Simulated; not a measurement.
# How long does r²SCAN take for PNH3SeF?

PNH3SeF (SMILES FPN[SeH]) has 7 atoms, and is taken here as neutral and with spin multiplicity 1. A run at the r²SCAN-D4/def2-SVP level (93 basis functions) took 1.9 s, on 2 threads of an Arm Neoverse V1. Every run below took under ten seconds.

Neighbour distances include: N–Se 1.88 Å, P–F 1.65 Å, P–N 1.69 Å, Se–H 1.46 Å. Single points, computed with an electronic-structure code. Hardware for each run: 2 threads of an Arm Neoverse V1.

| Method | Basis | Energy (hartree) | Wall time | Notes |
| --- | --- | --- | --- | --- |
| r²SCAN-D4 | def2-SVP (93 functions) | −2898.68218 | 1.9 s | no search from other starts |
| HF | STO-3G (40 functions) | −2863.96443 | 0.20 s |  |

No cost ratio is given, since the runs differ in settings.

The r²SCAN-D4/def2-SVP run was launched with `dft run input.yaml --threads 2 --pin off --max-ram 4350MiB --events-out events.jsonl --progress --plain --runs-dir runs`.

Times are wall-clock times, each measured once on a shared host, where other jobs can slow it. The program was a development build of December 2026, and later builds may differ in speed. Unless noted, its times include a search for a lower state from other starts. The results hold for the settings shown, and need not be converged.
